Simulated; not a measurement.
# SnSiH3OF: results and run times by method

SnSiH3OF has 7 atoms, and is taken here as neutral and with spin multiplicity 1. A run at the CCSD(T)/def2-SVP level (87 basis functions) took 9.9 s, on 1 thread of an Arm Neoverse V1. Every run below took under a minute.

Neighbour distances include: Sn–O 2.03 Å, Si–F 1.63 Å, Si–O 1.64 Å, Sn–H 1.81 Å. Single points, computed with an electronic-structure code. Settings: def2-SVP (87 functions); core potential. Each one ran with 1 thread of an Arm Neoverse V1.

| Method | Energy (hartree) | Correlation energy (hartree) | Wall time | Notes |
| --- | --- | --- | --- | --- |
| BLYP | −680.45590 | – | 2.0 s |  |
| SVWN5 | −677.85329 | – | 1.2 s |  |
| r²SCAN | −680.50352 | – | 4.8 s |  |
| HF | −678.20681 | – | 1.1 s |  |
| B3LYP | −680.62746 | – | 2.9 s |  |
| CAM-B3LYP | −680.47352 | – | 3.6 s |  |
| ωB97M-V | −680.41079 | – | 15 s |  |
| B2PLYP | −679.99346 | – | 4.5 s | 11 frozen orbitals |
| MP2 | −678.76451 | −0.55769 | 1.5 s | 11 frozen orbitals |
| RPA@PBE | −679.04915 | −0.89804 | 5.4 s | 11 frozen orbitals |
| CCSD(T) | −678.81073 | −0.60392 | 9.9 s | 11 frozen orbitals |

On like hardware and at like settings, ωB97M-V took about 7.4 times as long as BLYP, B2PLYP about 2.2 times and MP2 about 0.74 times. A ratio under one can come from fewer iterations or a quieter host. No ratio to BLYP is drawn for RPA@PBE or CCSD(T), because of different settings or searches for a lower state. MP2 gives 92 % of the correlation energy of CCSD(T).

The CCSD(T) run was launched with `dft run job.yaml --threads 1 --pin off --max-ram 3480MiB --events-out events.jsonl --progress --plain --runs-dir runs`.

Each time is the wall time of a single run on a host shared with other jobs, which makes it rough. The program was a development build of December 2026, and later builds may differ in speed. Unless noted, its times include a search for a lower state from other starts. The results hold for the settings shown, and need not be converged.
